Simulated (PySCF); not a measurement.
# C5H12Si at 2 levels of theory: results, times and hardware

C5H12Si (SMILES CC(C)C1C[SiH2]1) has 18 atoms, and is taken here as neutral and with spin multiplicity 1. An NMR calculation at the PBE0/pcSseg-1 level (169 basis functions) finished in 39 s in PySCF, on 1 thread of an Intel Xeon at 2.7 GHz. Every run below took under five minutes.

Neighbour distances: Si–C 1.86 to 1.87 Å, C–C 1.52 to 1.54 Å, Si–H 1.48 to 1.49 Å, C–H 1.10 to 1.11 Å. NMR calculations, computed with PySCF 2.14.0 (with in-house routines). Settings: pcSseg-1 (169 functions); density fitting. Each run used 1 thread of an Intel Xeon at 2.7 GHz.

| Method | Mean C shielding (ppm) | Mean H shielding (ppm) | HOMO–LUMO gap (eV) | Wall time | Notes |
| --- | --- | --- | --- | --- | --- |
| KT3 | 160.8 | 30.15 | 5.29 | 60 s |  |
| PBE0 | 164.5 | 30.07 | 7.14 | 39 s | continuum solvent, water |

No ratio is drawn from the two times, since the runs differ in settings.

Each time is the wall time of a single run on a host shared with other jobs, which makes it rough. Results belong to these settings; their convergence is not shown here.
